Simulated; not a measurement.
# CH2AlB at 6 levels of theory: results, times and hardware

CH2AlB has 5 atoms, and is taken here as neutral and with spin multiplicity 1. A run at the CCSD(T)/def2-TZVPP level (132 basis functions) finished in 3.3 s, on 2 threads of an Arm Neoverse V1. Every run below took under ten seconds.

Neighbour distances include: Al–C 1.77 Å, Al–B 2.35 Å, B–C 1.37 Å, Al–H 1.57 Å. Single points, computed with an electronic-structure code. Settings: def2-TZVPP (132 functions). Each run used 2 threads of an Arm Neoverse V1.

| Method | Energy (hartree) | Correlation energy (hartree) | HOMO–LUMO gap (eV) | Wall time | Notes |
| --- | --- | --- | --- | --- | --- |
| PBE-D4 | −306.27843 | – | – | 1.1 s |  |
| r²SCAN-D4 | −306.43795 | – | – | 2.5 s |  |
| B3LYP-D4 | −306.54114 | – | – | 1.4 s |  |
| PBE0-D4 | −306.30492 | – | 5.39 | 1.3 s |  |
| ωB97M-V | −306.46177 | – | – | 4.7 s |  |
| CCSD(T) | −305.91360 | −0.36424 | – | 3.3 s | 7 frozen orbitals |

At the same numerical settings on the same kind of machine, r²SCAN-D4 took about 2.2 times as long as PBE-D4, ωB97M-V about 4.2 times and CCSD(T) about 3.0 times.

The CCSD(T) run was launched with `dft run in.yaml --threads 2 --pin off --events-out ev --progress --plain --max-ram 4352MiB`.

Each time is the wall time of a single run on a shared host, where other jobs can slow it. The program was a development build of December 2026, and later builds may differ in speed. Unless noted, its times include a search for a lower state from other starts. The results hold for the settings shown, and need not be converged.
